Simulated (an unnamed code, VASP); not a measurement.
# Si: results and run times by method

The system is a crystal of composition Si. A relaxation of cell and atoms at the B3LYP level (1 atom, 5×5×5 k mesh) finished in 36 s in VASP, with 1 MPI rank on an Intel Xeon 6975P-C (Granite Rapids).

Starting cell: 1 atom, space group Pm-3m, edges of 2.532 Å, angles of 90°, 16.23 Å³ per atom. Relaxations of cell and atoms, computed with VASP 6.6.1. Settings: plane waves to 600 eV with PAW (Si); no spin polarisation. Each one ran with 1 MPI rank on an Intel Xeon 6975P-C (Granite Rapids).

| Method | k mesh | Relaxed volume (Å³/atom) | Gap (eV) | Wall time |
| --- | --- | --- | --- | --- |
| PBE | 10×10×10 | 16.28 | none | 3.8 s |
| HF | 5×5×5 | 17.61 | none | 35 s |
| B3LYP | 5×5×5 | 17.43 | none | 36 s |
| HSE06 | 5×5×5 | 16.42 | none | 26 s |
| PBE0 | 5×5×5 | 16.35 | none | 30 s |

No ratio to PBE is drawn for B3LYP, HSE06 or PBE0, since the runs differ in settings. The times of HF, B3LYP, HSE06 and PBE0 include a first step with PBE, which took 1.1 s, 1.0 s, 1.0 s and 1.5 s. A busy host probably lengthened the run of PBE0.

The cell is the same as at the start above. Single points with forces and stress, run with the unnamed code. Settings: plane waves to 420 eV with PAW; no spin polarisation.

| Method | k mesh | Gap (eV) | Pressure (GPa) |
| --- | --- | --- | --- |
| PBE | 10×10×10 | none | 0.3 |
| HF | 5×5×5 | none | 10.3 |
| B3LYP | 5×5×5 | none | 6.9 |

No ratio to PBE is drawn for B3LYP, since the runs differ in hardware and settings. A busy host probably lengthened the run of HF.

Starting cell: 1 atom, space group Pm-3m, edges of 2.520 Å, angles of 90°, 16.01 Å³ per atom. Relaxation of cell and atoms, run with VASP 6.6.1. Settings: plane waves to 600 eV with PAW (Si); a 22×22×22 k mesh; no spin polarisation. r²SCAN took 1.8 min with 1 MPI rank on an Intel Xeon 6975P-C (Granite Rapids). Result: relaxed volume 16.10 Å³/atom, no gap.

The time of r²SCAN includes a first step with PBE, which took 8.2 s.

Each step of the B3LYP (VASP) run was launched with `mpirun -np 1 vasp_std > vasp.out`.

Each time is the wall time of a single run on a shared host, where other jobs can slow it. The unnamed code was a development build of December 2026. The 5×5×5 mesh is coarse, and a denser one would cost more. Results belong to these settings; their convergence is not shown here.
